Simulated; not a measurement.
# C5H8GaN at 2 levels of theory: results, times and hardware

C5H8GaN (SMILES C=CC#[N+][GaH2-][CH]=C) has 15 atoms, and is taken here as neutral and with spin multiplicity 1. A run at the r²SCAN-D4/def2-SVP level (156 basis functions) finished in 2.4 s, on 4 threads of an Arm Neoverse V1. Every run below took under ten seconds.

Neighbour distances include: Ga–N 1.97 Å, Ga–C 2.00 Å, C–N 1.15 Å, C–C 1.33 to 1.40 Å. Single points, run with an electronic-structure code. Each run used 4 threads of an Arm Neoverse V1.

| Method | Basis | Energy (hartree) | Wall time | Notes |
| --- | --- | --- | --- | --- |
| r²SCAN-D4 | def2-SVP (156 functions) | −2174.27246 | 2.4 s | no search from other starts |
| HF | STO-3G (56 functions) | −2146.19913 | 0.26 s |  |

No ratio is drawn from the two times, since the runs differ in settings.

The r²SCAN-D4/def2-SVP run was launched with `dft run input.yaml --threads 4 --pin off --max-ram 7830MiB --events-out events.jsonl --progress --plain --runs-dir runs`.

Times are wall-clock times, each measured once on a shared host, where other jobs can slow it. The program was a development build of December 2026, and later builds may differ in speed. Unless noted, its times include a search for a lower state from other starts. The results hold for the settings shown, and need not be converged.
